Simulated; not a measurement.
What PBE and r²SCAN cost for La6Ge3I5

The system is a crystal of composition La6Ge3I5. A relaxation of cell and atoms at the r²SCAN level (14 atoms, 5×5×2 k mesh) took 5.8 min, on 4 threads of an Intel Xeon Platinum 8375C (Ice Lake). Every run below took under ten minutes.

Starting cell: 14 atoms, space group C2/m, edges of 9.919, 9.919 and 14.895 Å, angles of 127°, 127° and 25.8°, 35.78 Å³ per atom. Relaxations of cell and atoms, computed with an electronic-structure code. Settings: a 5×5×2 k mesh; no spin polarisation. Each one ran with 4 threads of an Intel Xeon Platinum 8375C (Ice Lake).

Method  Basis                         Relaxed volume (Å³/atom)  Gap (eV)  Wall time
PBE     PAW (an earlier set), 420 eV  37.50                     none      3.2 min
PBEsol  PAW (an earlier set), 420 eV  35.24                     none      3.2 min
r²SCAN  PAW (an earlier set), 500 eV  37.26                     none      5.8 min

No ratio to PBE is drawn for r²SCAN, since the runs differ in settings.

The r²SCAN run was launched with:
    dft run input.yaml --threads 4 --pin off --max-ram 10240MiB --backend cpu --events-out ev --progress --plain --runs-dir out

Each time is the wall time of a single run on a shared host, where other jobs can slow it. The times of the program are those of a development build of December 2026. The results hold for the settings shown, and need not be converged.
